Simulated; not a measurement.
# Timings for Si21H28: PBE, PBE0 and more

Si21H28 has 49 atoms, and is taken here with a charge of −1 and with spin multiplicity 2. A run at the PBE0-D4/def2-SVP level (518 basis functions) finished in 10 s, on one NVIDIA H100 GPU and 2 threads of an AMD EPYC 7R13 (Zen 3). Every run below took under a minute.

Neighbour distances: Si–Si 2.35 to 2.37 Å, Si–H 1.51 Å. Single points, computed with an electronic-structure code. Settings: def2-SVP (518 functions); unrestricted; no search from other starts; density fitting. Each run used one NVIDIA H100 GPU and 2 threads of an AMD EPYC 7R13 (Zen 3).

| Method | Energy (hartree) | Wall time | Notes |
| --- | --- | --- | --- |
| PBE-D4 | −6091.53998 | 8.1 s | started from an earlier run |
| PBE0-D4 | −6092.15836 | 10 s |  |
| r²SCANh-D4 | −6094.06775 | 15 s | started from an earlier run |

No ratio to PBE-D4 is drawn for PBE0-D4 or r²SCANh-D4, because of different settings or a start from an earlier run. The highest filled level lies above zero in at least one run, where the extra charge is then held only by the finite basis.

The PBE0-D4 run was launched with `dft run in.yaml --threads 2 --pin off --events-out ev --progress --plain --max-ram 20480MiB --backend cuda --devices 0, --max-vram 18GiB`.

Each time is the wall time of a single run on a host shared with other jobs, which makes it rough. Other jobs may have used the GPU too. The program was a development build of December 2026, and later builds may differ in speed. The results hold for the settings shown, and need not be converged.
